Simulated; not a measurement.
# Timings for CH7SiSn: r²SCAN, CCSD(T) and more

CH7SiSn (SMILES [SiH3][CH2][SnH2]) has 10 atoms, and is taken here as neutral and with spin multiplicity 2. A run at the CCSD(T)/def2-SVP level (93 basis functions) finished in 14 s, on 2 threads of an Intel Xeon Platinum 8488C (Sapphire Rapids).

Neighbour distances include: Sn–C 2.18 Å, Si–C 1.88 Å, Sn–H 1.73 Å, Si–H 1.50 Å. Single points, run with an electronic-structure code. Settings: unrestricted; core potential. Each one ran with 2 threads of an Intel Xeon Platinum 8488C (Sapphire Rapids).

| Method | Basis | Energy (hartree) | Correlation energy (hartree) | Wall time | Notes |
| --- | --- | --- | --- | --- | --- |
| MP2 | def2-TZVPP (221 functions) | −544.83843 | −0.62564 | 6.3 s | 10 frozen orbitals |
| CCSD(T) | def2-SVP (93 functions) | −544.47427 | −0.41851 | 14 s | 10 frozen orbitals |

No ratio is drawn from the two times, since the runs differ in settings.

Another geometry was used too. Neighbour distances include: Sn–C 2.31 Å, Si–C 1.89 Å, Sn–H 1.80 to 1.81 Å, Si–H 1.46 to 1.47 Å. Single point, run with an electronic-structure code. Settings: def2-SVP (93 functions); unrestricted; no search from other starts; core potential. r²SCAN-D4 took 2.7 s on 2 threads of an Intel Xeon Platinum 8488C (Sapphire Rapids). Result: energy −545.94172 hartree.

The CCSD(T)/def2-SVP run was launched with `dft run input.yaml --threads 2 --pin off --max-ram 4350MiB --events-out events.jsonl --progress --plain --runs-dir runs`.

Each time is the wall time of a single run on a shared host, where other jobs can slow it. The times of the program are those of a development build of December 2026. Unless noted, its times include a search for a lower state from other starts. The results hold for the settings shown, and need not be converged.
